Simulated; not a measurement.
# How long does PBE0 take for C7H16CuN2P?

C7H16CuN2P has 27 atoms, and is taken here as neutral and with spin multiplicity 3, which need not be its ground state. A run at the PBE0-D4/def2-TZVP level (457 basis functions) took 6.0 s, on one NVIDIA H100 GPU and 2 threads of an AMD EPYC 7R13 (Zen 3). Every run below took under ten seconds.

Neighbour distances include: Cu–P 2.13 Å, Cu–N 1.92 Å, C–N 1.33 to 1.45 Å, C–C 1.41 to 1.51 Å. Single points, computed with an electronic-structure code. Settings: def2-TZVP (457 functions); unrestricted; no search from other starts; density fitting. Hardware for each run: one NVIDIA H100 GPU and 2 threads of an AMD EPYC 7R13 (Zen 3).

| Method | Energy (hartree) | Wall time | Notes |
| --- | --- | --- | --- |
| PBE-D4 | −2366.96585 | 6.0 s | started from an earlier run |
| wPBEh | −2367.05118 | 7.5 s |  |
| r²SCAN-D4 | −2367.59263 | 6.5 s | started from an earlier run |
| PBE0-D4 | −2367.02019 | 6.0 s |  |

No ratio to PBE-D4 is drawn for r²SCAN-D4 or PBE0-D4, because of different settings or a start from an earlier run.

The PBE0-D4 run was launched with `dft run in.yaml --threads 2 --pin off --events-out ev --progress --plain --max-ram 22528MiB --backend cuda --devices 0, --max-vram 18GiB`.

Times are wall-clock times, each measured once on a host shared with other jobs, which makes it rough. Other jobs may have used the GPU too. The times of the program are those of a development build of December 2026. The results hold for the settings shown, and need not be converged.
